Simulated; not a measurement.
# The cost of calculations on C4H7K

C4H7K (SMILES CC(C)=[CH][K]) has 12 atoms, and is taken here as neutral and with spin multiplicity 1. A run at the r²SCAN-D4/def2-SVP level (115 basis functions) needed 2.6 s, on 2 threads of an Arm Neoverse V2. Every run below took under ten seconds.

Neighbour distances: K–C 2.62 Å, C–C 1.32 to 1.52 Å, C–H 1.09 to 1.10 Å. Single points, run with an electronic-structure code. Each run used 2 threads of an Arm Neoverse V2.

| Method | Basis | Energy (hartree) | Wall time | Notes |
| --- | --- | --- | --- | --- |
| r²SCAN-D4 | def2-SVP (115 functions) | −756.17202 | 2.6 s | no search from other starts |
| HF | STO-3G (40 functions) | −746.69712 | 0.18 s |  |

No cost ratio is given, since the runs differ in settings.

The r²SCAN-D4/def2-SVP run was launched with `dft run input.yaml --threads 2 --pin off --max-ram 4350MiB --events-out events.jsonl --progress --plain --runs-dir runs`.

Times are wall-clock times, each measured once on a shared host, where other jobs can slow it. The program was a development build of December 2026, and later builds may differ in speed. Unless noted, its times include a search for a lower state from other starts. Results belong to these settings; their convergence is not shown here.
